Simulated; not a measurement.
How long does HSE06 take for Mg2CdS3?

The system is a crystal of composition Mg2CdS3. A run at the HSE06 level (6 atoms, 6×6×6 k mesh) took 18 min, on 4 threads of an Arm Neoverse V2.

Cell: 6 atoms, space group I-4m2, edges of 9.096 Å, angles of 154°, 154° and 37.1°, 24.04 Å³ per atom. Single points, run with an electronic-structure code. Settings: no spin polarisation. Each run used 4 threads of an Arm Neoverse V2.

Method  Basis        k mesh    Gap (eV)  Pressure (GPa)  Largest force (eV/Å)  Wall time  Notes
PBE     PAW, 420 eV  6×6×6     2.38      0.0             0.001                 3.2 s      also forces and stress
r²SCAN  PAW, 500 eV  10×10×10  2.92      –               –                     31 s       started from an earlier run; also bands on a path
HSE06   PAW, 420 eV  6×6×6     3.41      −1.1            0.035                 18 min     also forces, stress, bands on a path, DOS, populations and fields on a grid

No ratio to PBE is drawn for r²SCAN or HSE06, since the runs differ in settings. From PBE to HSE06 the gap goes from 2.38 to 3.41 eV.

The HSE06 run was launched with:
    dft run input.yaml --threads 4 --pin off --max-ram 8192MiB --backend cpu --events-out ev --progress --plain --runs-dir out

Times are wall-clock times, each measured once on a host shared with other jobs, which makes it rough. The times of the program are those of a development build of December 2026. Gaps are read on the k mesh, which can miss the band edges. Results belong to these settings; their convergence is not shown here.
